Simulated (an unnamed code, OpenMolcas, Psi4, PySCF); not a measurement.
# Timings for C2H5B: PBE, CCSD(T) and more

C2H5B has 8 atoms, and is taken here as neutral and with spin multiplicity 1. A run at the CCSD(T)/def2-TZVPD level (156 basis functions) finished in 11 s in the unnamed code, on 4 threads of an Arm Neoverse V1, building on an earlier run.

Neighbour distances: C–C 1.34 Å, B–C 1.54 Å, C–H 1.09 Å, B–H 1.20 Å. Single points, computed with the unnamed code. Settings: no search from other starts. Each one ran with 4 threads of an Arm Neoverse V1.

| Method | Basis | Energy (hartree) | Correlation energy (hartree) | HOMO–LUMO gap (eV) | Wall time | Notes |
| --- | --- | --- | --- | --- | --- | --- |
| PBE-D4 | def2-TZVP (123 functions) | −103.89772 | – | 4.36 | 0.60 s | started from an earlier run |
| revPBE-D4 | def2-TZVP (123 functions) | −104.03809 | – | 4.39 | 0.65 s | started from an earlier run |
| r²SCAN-D4 | def2-TZVP (123 functions) | −103.98355 | – | 4.81 | 1.3 s | started from an earlier run |
| HF | 6-31G (37 functions) | −103.25107 | – | 12.58 | 0.15 s |  |
| CAM-B3LYP-D4 | def2-TZVP (123 functions) | −103.99365 | – | 8.81 | 0.85 s | started from an earlier run |
| HSE06-D4 | def2-TZVP (123 functions) | −103.91068 | – | 5.61 | 0.85 s | started from an earlier run |
| ωB97M-V | def2-TZVP (123 functions) | −103.99280 | – | 10.66 | 2.4 s | started from an earlier run |
| PBE-QIDH | def2-TZVP (123 functions) | −103.89357 | – | – | 1.1 s | 3 frozen orbitals; started from an earlier run |
| MP2 | def2-TZVP (123 functions) | −103.74134 | −0.41279 | – | 0.50 s | 3 frozen orbitals; started from an earlier run |
| RPA@PBE | def2-TZVP (123 functions) | −104.02711 | −0.72497 | – | 1.2 s | 3 frozen orbitals; started from an earlier run |
| CCSD(T) | def2-TZVPD (156 functions) | −103.79946 | −0.47074 | – | 11 s | 3 frozen orbitals; started from an earlier run |

No ratio to PBE-D4/def2-TZVP is drawn for the higher levels, because of different settings or a start from an earlier run.

Another geometry was used too. Neighbour distances: C–C 1.34 Å, B–C 1.55 Å, C–H 1.08 to 1.09 Å, B–H 1.20 Å. Single point, run with PySCF 2.14.0. Settings: 6-311++G(2d,2p) (131 functions); density fitting with def2-universal-jkfit. G₀W₀@HFLYP result: HOMO–LUMO gap 11.20 eV.

The GW gap is that between quasiparticle levels.

Another geometry was used too. Neighbour distances: C–C 1.33 Å, B–C 1.54 Å, C–H 1.08 to 1.09 Å, B–H 1.17 Å. Single points, computed with Psi4 1.11.

| Method | Basis | Energy (hartree) | Correlation energy (hartree) | HOMO–LUMO gap (eV) | Dipole (D) | Notes |
| --- | --- | --- | --- | --- | --- | --- |
| PBE | cc-pVDZ (67 functions) | −103.85527 | – | 4.35 | 1.37 | also forces |
| ωB97X-V | 6-311+G** (96 functions) | −104.01355 | – | 10.83 | 1.14 |  |
| DSD-PBEP86 | 6-311+G** (96 functions) | −103.80151 | – | – | – | 3 frozen orbitals |
| MP3 | 6-311+G** (96 functions) | −103.71834 | −0.40209 | – | – | 3 frozen orbitals |

Another geometry was used too. Neighbour distances: C–C 1.34 Å, B–C 1.53 Å, C–H 1.09 Å, B–H 1.20 Å. Single points, computed with OpenMolcas 26.06. Settings: 6-311+G** (96 functions). Hardware for each run: 1 thread of an AMD EPYC 7R43 (Zen 3).

| Method | Energy (hartree) | Correlation energy (hartree) | HOMO–LUMO gap (eV) | Dipole (D) | Notes |
| --- | --- | --- | --- | --- | --- |
| PBE | −103.88389 | – | 4.38 | 1.41 | also forces |
| r²SCAN | −103.97186 | – | 4.83 | 1.36 | also forces |
| HF | −103.31663 | – | 11.92 | 1.19 | also forces |
| PBE0 | −103.90460 | – | 6.40 | 1.33 | also forces |
| B2PLYP | −103.92598 | – | – | – | 3 frozen orbitals |
| MP2 | −103.68676 | −0.37013 | – | – | 3 frozen orbitals |
| CCSD(T) | −103.74064 | −0.42401 | – | – | 3 frozen orbitals; Cholesky decomposition |

The CCSD(T)/def2-TZVPD run was launched with `dft run in.yaml --threads 4 --pin off --events-out ev --progress --plain --max-ram 3916MiB`.

Each time is the wall time of a single run on a host shared with other jobs, which makes it rough. The unnamed code was a development build of December 2026, and later builds may differ in speed. Results belong to these settings; their convergence is not shown here.
